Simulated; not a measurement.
C4H12F6NSb: results and run times by method

C4H12F6NSb (SMILES C[N+](C)(C)C.[F][Sb-]([F])([F])([F])([F])[F]) has 24 atoms, and is taken here as neutral and with spin multiplicity 3, which need not be its ground state. A run at the PBE0-D4/def2-SVP level (240 basis functions) took 33 s, on 4 threads of an Arm Neoverse V2. Every run below took under a minute.

Neighbour distances: Sb–F 1.93 to 1.98 Å, C–N 1.50 to 1.51 Å, C–H 1.10 to 1.11 Å. No bond of normal length joins C4H12N and SbF6, which come within 2.14 Å. Single points, computed with an electronic-structure code. Settings: def2-SVP (240 functions); unrestricted; no search from other starts; core potential. Each run used 4 threads of an Arm Neoverse V2.

Method   Energy (hartree)  Wall time  Notes
PBE-D4   −1052.15189       16 s       started from an earlier run
PBE0-D4  −1052.14333       33 s

No ratio is drawn from the two times, since the runs differ in settings.

The PBE0-D4 run was launched with:
    dft run in.yaml --threads 4 --pin off --events-out ev --progress --plain --max-ram 6963MiB

Times are wall-clock times, each measured once on a host shared with other jobs, which makes it rough. The times of the program are those of a development build of December 2026. The results hold for the settings shown, and need not be converged.
